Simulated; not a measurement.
# BGeSiH7O: results and run times by method

BGeSiH7O has 11 atoms, and is taken here as neutral and with spin multiplicity 1. A run at the r²SCAN-D4/def2-SVP level (113 basis functions) finished in 1.4 s, on 2 threads of an Intel Xeon 6975P-C (Granite Rapids). Every run below took under ten seconds.

Neighbour distances: Ge–O 1.73 Å, Si–O 1.64 Å, Si–H 1.46 Å, B–H 1.18 to 1.27 Å. No bond of normal length joins BH4 and GeSiH3O, which come within 2.07 Å. Single points, computed with an electronic-structure code. Each run used 2 threads of an Intel Xeon 6975P-C (Granite Rapids).

| Method | Basis | Energy (hartree) | HOMO–LUMO gap (eV) | Wall time | Notes |
| --- | --- | --- | --- | --- | --- |
| r²SCAN-D4 | def2-SVP (113 functions) | −2470.26462 | 4.12 | 1.4 s | no search from other starts |
| HF | STO-3G (44 functions) | −2439.60458 | – | 0.24 s |  |

No ratio is drawn from the two times, since the runs differ in settings.

The r²SCAN-D4/def2-SVP run was launched with `dft run input.yaml --threads 2 --pin off --max-ram 4350MiB --events-out events.jsonl --progress --plain --runs-dir runs`.

Each time is the wall time of a single run on a shared host, where other jobs can slow it. The program was a development build of December 2026, and later builds may differ in speed. Unless noted, its times include a search for a lower state from other starts. Results belong to these settings; their convergence is not shown here.
